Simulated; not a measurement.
# What PBE and RPA@PBE cost for Sn8

Sn8 has 8 atoms, and is taken here with a charge of +1 and with spin multiplicity 2. A run at the RPA@PBE/def2-SVP level (208 basis functions) finished in 12 s, on 4 threads of an AMD EPYC 9R45 (Zen 5), building on an earlier run.

Neighbour distances: Sn–Sn 2.90 to 3.30 Å. Single points, run with an electronic-structure code. Settings: def2-SVP (208 functions); unrestricted; no search from other starts; core potential; started from an earlier run. Each run used 4 threads of an AMD EPYC 9R45 (Zen 5).

| Method | Energy (hartree) | Correlation energy (hartree) | Wall time | Notes |
| --- | --- | --- | --- | --- |
| PBE-D4 | −1714.55169 | – | 3.4 s |  |
| revPBE-D4 | −1714.93622 | – | 3.2 s |  |
| r²SCAN-D4 | −1715.14787 | – | 8.0 s |  |
| PBE0-D4 | −1714.58296 | – | 13 s | also forces |
| PBE-QIDH | −1712.34393 | – | 12 s | 32 frozen orbitals |
| MP2 | −1707.65905 | −0.85669 | 11 s | 32 frozen orbitals |
| RPA@PBE | −1707.98627 | −1.28957 | 12 s | 32 frozen orbitals |

No ratio to PBE-D4 is drawn for the higher levels, because of different settings or a start from an earlier run. ⟨S²⟩ of the unrestricted determinant reaches 0.99, against 0.75 for a pure spin state.

The RPA@PBE run was launched with `dft run in.yaml --threads 4 --pin off --events-out ev --progress --plain --max-ram 6963MiB`.

Times are wall-clock times, each measured once on a host shared with other jobs, which makes it rough. The program was a development build of December 2026, and later builds may differ in speed. Results belong to these settings; their convergence is not shown here.
